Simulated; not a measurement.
# IF5 at 2 levels of theory: results, times and hardware

IF5 has 6 atoms, and is taken here with a charge of +1 and with spin multiplicity 2. A run at the PBE0-D3(BJ)-ATM/def2-mTZVPP level (156 basis functions) needed 4.7 s, on 4 threads of an Intel Xeon Platinum 8488C (Sapphire Rapids).

Neighbour distances: I–F 1.82 to 1.88 Å. Single point with forces, run with an electronic-structure code. Settings: def2-mTZVPP (156 functions); restricted open-shell; core potential. ωB97 took 8.5 s on 4 threads of an Intel Xeon Platinum 8488C (Sapphire Rapids). Result: energy −796.39750 hartree.

Another geometry was used too. Neighbour distances: I–F 1.83 to 1.93 Å. The geometry need not be a minimum. Single point, computed with an electronic-structure code. Settings: def2-mTZVPP (156 functions); unrestricted; core potential. PBE0-D3(BJ)-ATM took 4.7 s on 4 threads of an Intel Xeon Platinum 8488C (Sapphire Rapids). Result: energy −795.97299 hartree.

The PBE0-D3(BJ)-ATM run was launched with `dft run in.yaml --threads 4 --pin off --events-out ev --progress --plain --max-ram 10444MiB`.

Times are wall-clock times, each measured once on a host shared with other jobs, which makes it rough. The times of the program are those of a development build of December 2026. Unless noted, its times include a search for a lower state from other starts. The results hold for the settings shown, and need not be converged.
